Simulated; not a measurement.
CH10NSi2: results and run times by method

CH10NSi2 (SMILES C[SiH2][NH2+][SiH3]) has 14 atoms, and is taken here with a charge of +1 and with spin multiplicity 1. A run at the MP2/def2-TZVPP level (286 basis functions) took 5.4 s, on 2 threads of an Intel Xeon Platinum 8488C (Sapphire Rapids). Every run below took under ten seconds.

Neighbour distances include: Si–N 1.88 to 1.90 Å, Si–C 1.85 Å, Si–H 1.48 Å, N–H 1.03 Å. Single points, computed with an electronic-structure code. Each one ran with 2 threads of an Intel Xeon Platinum 8488C (Sapphire Rapids).

Method   Basis                       Energy (hartree)  Correlation energy (hartree)  HOMO–LUMO gap (eV)  Wall time  Notes
PBE0     def2-TZVPD (250 functions)  −677.34813        –                             8.76                6.6 s      also forces
MP2      def2-TZVPP (286 functions)  −676.54067        −0.64407                      –                   5.4 s      12 frozen orbitals
CCSD(T)  def2-SVP (114 functions)    −676.18091        −0.60352                      –                   5.4 s      12 frozen orbitals

No ratio to PBE0/def2-TZVPD is drawn for MP2/def2-TZVPP or CCSD(T)/def2-SVP, since the runs differ in settings.

Another geometry was used too. Neighbour distances include: Si–N 1.88 to 1.91 Å, Si–C 1.88 Å, Si–H 1.45 to 1.46 Å, N–H 1.02 Å. Single point, run with an electronic-structure code. Settings: def2-SVP (114 functions); no search from other starts. r²SCAN-D4 took 1.4 s on 2 threads of an Intel Xeon Platinum 8488C (Sapphire Rapids). Result: energy −677.28291 hartree.

The MP2/def2-TZVPP run was launched with:
    dft run input.yaml --threads 2 --pin off --max-ram 4350MiB --events-out events.jsonl --progress --plain --runs-dir runs

Times are wall-clock times, each measured once on a host shared with other jobs, which makes it rough. The program was a development build of December 2026, and later builds may differ in speed. Unless noted, its times include a search for a lower state from other starts. The results hold for the settings shown, and need not be converged.
